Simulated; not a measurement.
# C4H5FOS at 3 levels of theory: results, times and hardware

C4H5FOS (SMILES FCC1CC(=S)O1) has 12 atoms, and is taken here as neutral and with spin multiplicity 1. A run at the CCSD(T)/def2-SVP level (127 basis functions) needed 26 s, on 2 threads of an Intel Xeon at 2.7 GHz. Every run below took under a minute.

Neighbour distances include: C–S 1.61 Å, C–F 1.37 Å, C–O 1.35 to 1.45 Å, C–C 1.51 to 1.53 Å. Single points, computed with an electronic-structure code. Hardware for each run: 2 threads of an Intel Xeon at 2.7 GHz.

| Method | Basis | Energy (hartree) | Correlation energy (hartree) | Wall time | Notes |
| --- | --- | --- | --- | --- | --- |
| MP2 | def2-TZVPP (298 functions) | −727.61168 | −1.29910 | 11 s | 11 frozen orbitals |
| CCSD(T) | def2-SVP (127 functions) | −726.89453 | −1.11078 | 26 s | 11 frozen orbitals |

No ratio is drawn from the two times, since the runs differ in settings.

Another geometry was used too. Neighbour distances include: C–S 1.60 Å, C–F 1.37 Å, C–O 1.36 to 1.44 Å, C–C 1.51 to 1.54 Å. Single point, computed with an electronic-structure code. Settings: def2-SVP (127 functions); no search from other starts. r²SCAN-D4 took 2.2 s on 2 threads of an Intel Xeon at 2.7 GHz. Result: energy −728.07987 hartree.

The CCSD(T)/def2-SVP run was launched with `dft run input.yaml --threads 2 --pin off --max-ram 4350MiB --events-out events.jsonl --progress --plain --runs-dir runs`.

Times are wall-clock times, each measured once on a shared host, where other jobs can slow it. The program was a development build of December 2026, and later builds may differ in speed. Unless noted, its times include a search for a lower state from other starts. The results hold for the settings shown, and need not be converged.
